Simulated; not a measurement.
# How long does r²SCAN take for CeRhIn5?

The system is a crystal of composition CeRhIn5. A run at the r²SCAN level (7 atoms, 7×7×5 k mesh) finished in 62 s, on 2 threads of an Intel Xeon 6975P-C (Granite Rapids). Every run below took under five minutes.

Cell: 7 atoms, space group P4/mmm, edges of 4.696, 4.696 and 7.536 Å, angles of 90°, 23.74 Å³ per atom. Single points with forces, stress and field gradients, run with an electronic-structure code. Settings: a 7×7×5 k mesh; spin-polarised. Each one ran with 2 threads of an Intel Xeon 6975P-C (Granite Rapids).

| Method | Basis | Gap (eV) | Pressure (GPa) | Net moment (μB) | Wall time | Notes |
| --- | --- | --- | --- | --- | --- | --- |
| LDA+U | PAW (an earlier set), 420 eV | none | −4.1 | 0.96 | 44 s | U = 5 eV on Ce; also populations |
| PBEsol | PAW with unfrozen cores, 260 eV | none | −2.8 | 0.77 | 50 s |  |
| r²SCAN | PAW (an earlier set), 500 eV | none | −0.2 | 1.04 | 62 s | also populations and fields on a grid |

No ratio to LDA+U is drawn for r²SCAN, since the runs differ in settings.

The r²SCAN run was launched with `dft run input.yaml --threads 2 --pin off --max-ram 5120MiB --backend cpu --events-out ev --progress --plain --runs-dir out`.

Times are wall-clock times, each measured once on a host shared with other jobs, which makes it rough. The times of the program are those of a development build of December 2026. With spin, its times can include a search for a lower state. Some runs may not have reached the lowest state. Results belong to these settings; their convergence is not shown here.
